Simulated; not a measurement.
The cost of calculations on Bi

The system is a periodic cell of composition Bi. A run at the r²SCAN level (1 atom, 18×18×16 k mesh) finished in 68 s, on 1 thread of an Arm Neoverse V1.

Cell: 1 atom, edges of 3.272, 3.272 and 3.283 Å, angles of 90°, 35.15 Å³ per atom. Single points with forces, stress, bands on a path, DOS, Bader charges and populations, run with an electronic-structure code. Settings: an 18×18×16 k mesh; no spin polarisation. Each run used 1 thread of an Arm Neoverse V1.

Method  Basis        Gap (eV)  Pressure (GPa)  Wall time  Notes
PBE     PAW, 420 eV  none      0.0             35 s
r²SCAN  PAW, 500 eV  none      −1.0            68 s       also fields on a grid

No ratio is drawn from the two times, since the runs differ in settings.

The r²SCAN run was launched with:
    dft run input.yaml --threads 1 --pin off --max-ram 2048MiB --backend cpu --events-out ev --progress --plain --runs-dir out

Times are wall-clock times, each measured once on a shared host, where other jobs can slow it. The program was a development build of December 2026, and later builds may differ in speed. The results hold for the settings shown, and need not be converged.
